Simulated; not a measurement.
Zn8Ga16O33 at 2 levels of theory: results, times and hardware

The system is a supercell of composition Zn8Ga16O33 with a charge of −1 per cell. A run at the r²SCAN level (57 atoms, 1×1×1 shifted k mesh) needed 69 s, on 8 threads of an Arm Neoverse V2.

Starting cell: 57 atoms, edges of 8.340 Å, angles of 90°, 10.18 Å³ per atom. Relaxation of the atoms, run with an electronic-structure code. Further output: populations. Settings: plane waves to 420 eV with PAW; a 1×1×1 shifted k mesh; spin-polarised; symmetry off. PBEsol took 83 s on 8 threads of an Intel Xeon 6975P-C (Granite Rapids). Result: gap 1.11 eV, net moment 1.00 μB.

Cell: 57 atoms, edges of 8.340 Å, angles of 90°, 10.18 Å³ per atom. Its atoms' positions may differ from those above. Single point with forces, populations and analysis of states, run with an electronic-structure code. Settings: plane waves to 500 eV with PAW; a 1×1×1 shifted k mesh; spin-polarised; symmetry off. r²SCAN took 69 s on 8 threads of an Arm Neoverse V2. Result: gap 1.99 eV, largest force 0.220 eV/Å, net moment 1.00 μB.

The r²SCAN run was launched with:
    dft run in.yaml --threads 8 --pin off --max-ram 15200MiB --runs-dir r --events-out ev --progress --plain

Times are wall-clock times, each measured once on a shared host, where other jobs can slow it. The program was a development build of December 2026, and later builds may differ in speed. With spin, its times can include a search for a lower state. Gaps lie between the cell's highest filled and lowest empty level on the k mesh. The 1×1×1 mesh is coarse, and a denser one would cost more. Results belong to these settings; their convergence is not shown here.
